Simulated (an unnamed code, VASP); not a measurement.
How long does r²SCAN take for ErBi2O4I?

The system is a crystal of composition ErBi2O4I. A run at the r²SCAN level (8 atoms, 5×5×2 k mesh) took 1.7 h in VASP, with 1 MPI rank on an AMD EPYC 7R13 (Zen 3).

Cell: 8 atoms, space group P4/mmm, edges of 3.851, 3.851 and 9.428 Å, angles of 90°, 17.48 Å³ per atom. Single point with forces, stress and fields on a grid, computed with VASP 6.6.1. Settings: plane waves to 800 eV with PAW (Bi_d, Er, I, O); a 5×5×2 k mesh; no spin polarisation; symmetry off. r²SCAN took 1.7 h with 1 MPI rank on an AMD EPYC 7R13 (Zen 3). Result: no gap, pressure 3.7 GPa, largest force 0.258 eV/Å.

The time of r²SCAN includes a first step with PBE, which took 59 min. A busy host probably lengthened the run of r²SCAN.

Another cell: 8 atoms, space group P4/mmm, edges of 3.931, 3.931 and 9.656 Å, angles of 90°, 18.65 Å³ per atom. Single point with forces, stress, DOS, Bader charges, populations and fields on a grid, run with the unnamed code. Settings: plane waves to 420 eV with PAW; a 6×6×3 k mesh; no spin polarisation; started from an earlier run; PBE. Result: no gap, pressure 0.2 GPa, largest force 0.566 eV/Å.

The forces show that the atoms are well away from equilibrium.

Each step of the r²SCAN run was launched with:
    mpirun -np 1 vasp_std > vasp.out

Each time is the wall time of a single run on a shared host, where other jobs can slow it. Results belong to these settings; their convergence is not shown here.
